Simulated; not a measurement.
# Timings for Sr3Hf4O11: PBEsol and HSE06

The system is a slab of composition Sr3Hf4O11. A run at the HSE06 level (18 atoms, 6×6×1 k mesh) finished in 1.7 min, on 4 threads of an AMD EPYC 9R45 (Zen 5). Every run below took under five minutes.

Cell: 18 atoms, edges of 4.106, 4.106 and 26.319 Å, angles of 90°. Single points, computed with an electronic-structure code. Settings: plane waves to 420 eV with PAW (an earlier set); no spin polarisation. Hardware for each run: 4 threads of an AMD EPYC 9R45 (Zen 5).

| Method | k mesh | Gap (eV) | Largest force (eV/Å) | Wall time | Notes |
| --- | --- | --- | --- | --- | --- |
| PBEsol | 10×10×1 | 3.38 | 0.006 | 18 s | also forces and fields on a grid |
| HSE06 | 6×6×1 | 4.48 | – | 1.7 min |  |

No ratio is drawn from the two times, since the runs differ in settings.

The HSE06 run was launched with `dft run input.yaml --threads 4 --pin off --max-ram 10240MiB --backend cpu --events-out ev --progress --plain --runs-dir out`.

Times are wall-clock times, each measured once on a shared host, where other jobs can slow it. The times of the program are those of a development build of December 2026. Gaps lie between the cell's highest filled and lowest empty level on the k mesh. Results belong to these settings; their convergence is not shown here.
